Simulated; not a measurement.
# How long does PBE0 take for C22H28?

C22H28 has 50 atoms, and is taken here with a charge of +1 and with spin multiplicity 2. A run at the PBE0-D4/def2-TZVP level (850 basis functions) needed 28 s, on one NVIDIA H100 GPU and 2 threads of an AMD EPYC 7R13 (Zen 3). Every run below took under a minute.

Neighbour distances: C–C 1.54 to 1.55 Å, C–H 1.11 to 1.12 Å. Single points, run with an electronic-structure code. Settings: def2-TZVP (850 functions); unrestricted; no search from other starts; density fitting. Each run used one NVIDIA H100 GPU and 2 threads of an AMD EPYC 7R13 (Zen 3).

| Method | Energy (hartree) | Wall time | Notes |
| --- | --- | --- | --- |
| PBE-D4 | −854.21063 | 20 s | started from an earlier run |
| PBE0-D4 | −854.33306 | 28 s |  |

No cost ratio is given, since the runs differ in settings.

The PBE0-D4 run was launched with `dft run in.yaml --threads 2 --pin off --events-out ev --progress --plain --max-ram 32768MiB --backend cuda --devices 0, --max-vram 18GiB`.

Each time is the wall time of a single run on a host shared with other jobs, which makes it rough. Other jobs may have used the GPU too. The program was a development build of December 2026, and later builds may differ in speed. Results belong to these settings; their convergence is not shown here.
